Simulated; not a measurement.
# The cost of calculations on CHGe

CHGe has 3 atoms, and is taken here with a charge of +1 and with spin multiplicity 1. A run at the CCSD(T)/def2-QZVPP level (176 basis functions) took 38 s, on 1 thread of an Arm Neoverse V2.

Neighbour distances: Ge–C 1.78 Å, Ge–H 1.54 Å. Single points, run with an electronic-structure code.

| Method | Basis | Energy (hartree) | Correlation energy (hartree) | Wall time | Hardware | Notes |
| --- | --- | --- | --- | --- | --- | --- |
| BLYP | cc-pVDZ (46 functions) | −2115.17437 | – | 8.5 s | 1 thread, AMD EPYC 7R13 (Zen 3) | unrestricted |
| PBE | cc-pVDZ (46 functions) | −2114.75312 | – | 7.5 s | 1 thread, AMD EPYC 7R13 (Zen 3) | unrestricted |
| r²SCAN | cc-pVDZ (46 functions) | −2115.08116 | – | 5.5 s | 1 thread, AMD EPYC 7R13 (Zen 3) | unrestricted |
| HF | cc-pVDZ (46 functions) | −2113.26366 | – | 6.5 s | 1 thread, AMD EPYC 7R13 (Zen 3) | unrestricted |
| B3LYP | cc-pVDZ (46 functions) | −2115.16192 | – | 6.5 s | 1 thread, AMD EPYC 7R13 (Zen 3) | unrestricted |
| PBE0 | cc-pVDZ (46 functions) | −2114.80141 | – | 4.1 s | 1 thread, AMD EPYC 7R13 (Zen 3) | unrestricted |
| ωB97M-V | cc-pVDZ (46 functions) | −2114.97803 | – | 14 s | 1 thread, AMD EPYC 7R13 (Zen 3) | unrestricted |
| B2PLYP | cc-pVDZ (46 functions) | −2114.65736 | – | 8.5 s | 1 thread, AMD EPYC 7R13 (Zen 3) | 15 frozen orbitals; unrestricted |
| RPA@PBE | cc-pVDZ (46 functions) | −2113.55174 | −0.31801 | 9.5 s | 1 thread, AMD EPYC 7R13 (Zen 3) | 15 frozen orbitals; unrestricted |
| CCSD(T) | cc-pVDZ (46 functions) | −2113.44208 | −0.21720 | 3.3 s | 1 thread, AMD EPYC 7R13 (Zen 3) | 15 frozen orbitals; also forces |
| CCSD(T) | def2-TZVPP (93 functions) | −2113.51533 | −0.24985 | 12 s | 1 × NVIDIA H100 + 1 thread, AMD EPYC 7R13 (Zen 3) | 15 frozen orbitals |
| CCSD(T) | def2-QZVPP (176 functions) | −2113.56941 | −0.25995 | 38 s | 1 thread, Arm Neoverse V2 | 15 frozen orbitals |
| CCSDT(Q) | cc-pVDZ (46 functions) | −2113.44809 | −0.22320 | 6.5 s | 1 thread, AMD EPYC 7R13 (Zen 3) | 15 frozen orbitals |

No ratio to PBE/cc-pVDZ is drawn for the higher levels, because of different hardware or settings or searches for a lower state. ⟨S²⟩ of the unrestricted determinant reaches 1.01, against 0.00 for a pure spin state. CCSDT(Q)/cc-pVDZ lies 6.01 millihartree below CCSD(T)/cc-pVDZ.

The CCSD(T)/def2-QZVPP run was launched with `dft run in.yaml --threads 1 --pin off --events-out ev --progress --plain --max-ram 2393MiB`.

Times are wall-clock times, each measured once on a host shared with other jobs, which makes it rough. Other jobs may have used the GPU too. The times of the program are those of a development build of December 2026. Unless noted, its times include a search for a lower state from other starts. The results hold for the settings shown, and need not be converged.
